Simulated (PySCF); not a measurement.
# How long does PBE0 take for C2H2HgN2?

C2H2HgN2 has 7 atoms, and is taken here with a charge of +2 and with spin multiplicity 1. A run at the PBE0 level (98 basis functions) finished in 3.5 s in PySCF, on 2 threads of an Arm Neoverse V1, building on an earlier run.

Neighbour distances: Hg–N 2.02 Å, C–N 1.16 Å, C–H 1.11 Å. Single points with forces, run with PySCF 2.14.0. Settings: Hg def2-SVP with ECP60, N def2-SVP, C def2-SVP, H def2-SVP (98 functions); density fitting; started from an earlier run. Each one ran with 2 threads of an Arm Neoverse V1.

| Method | Energy (hartree) | HOMO–LUMO gap (eV) | Wall time |
| --- | --- | --- | --- |
| PBE | −339.30085 | 6.55 | 3.5 s |
| revPBE | −339.52616 | 6.57 | 3.8 s |
| CAM-B3LYP | −339.35690 | 11.76 | 4.9 s |
| PBE0 | −339.26338 | 9.16 | 3.5 s |

No ratio to PBE is drawn for CAM-B3LYP or PBE0, because of a start from an earlier run.

The PBE0 run was launched with `OMP_NUM_THREADS=2 python run.py`.

Times are wall-clock times, each measured once on a shared host, where other jobs can slow it. The results hold for the settings shown, and need not be converged.
